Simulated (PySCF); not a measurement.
# C5H13AlF3N at 2 levels of theory: results, times and hardware

C5H13AlF3N (SMILES C[N+](C)(C)[AlH2-][CH2]C(F)(F)F) has 23 atoms, and is taken here as neutral and with spin multiplicity 1. An NMR calculation at the PBE0/pcSseg-1 level (242 basis functions) needed 50 s in PySCF, on 1 thread of an Arm Neoverse V1. Every run below took under five minutes.

Neighbour distances include: Al–N 2.08 Å, Al–C 2.01 Å, C–F 1.34 to 1.35 Å, C–N 1.47 Å. NMR calculations, computed with PySCF 2.14.0 (with in-house routines). Settings: pcSseg-1 (242 functions); density fitting. Each run used 1 thread of an Arm Neoverse V1.
- KT2: 72 s; mean C shielding 123.3 ppm, mean H shielding 28.76 ppm, HOMO–LUMO gap 5.85 eV
- PBE0 (also field gradients): 50 s; mean C shielding 125.3 ppm, mean H shielding 28.92 ppm, HOMO–LUMO gap 8.08 eV

No ratio is drawn from the two times, since the runs differ in settings.

Each time is the wall time of a single run on a host shared with other jobs, which makes it rough. Results belong to these settings; their convergence is not shown here.
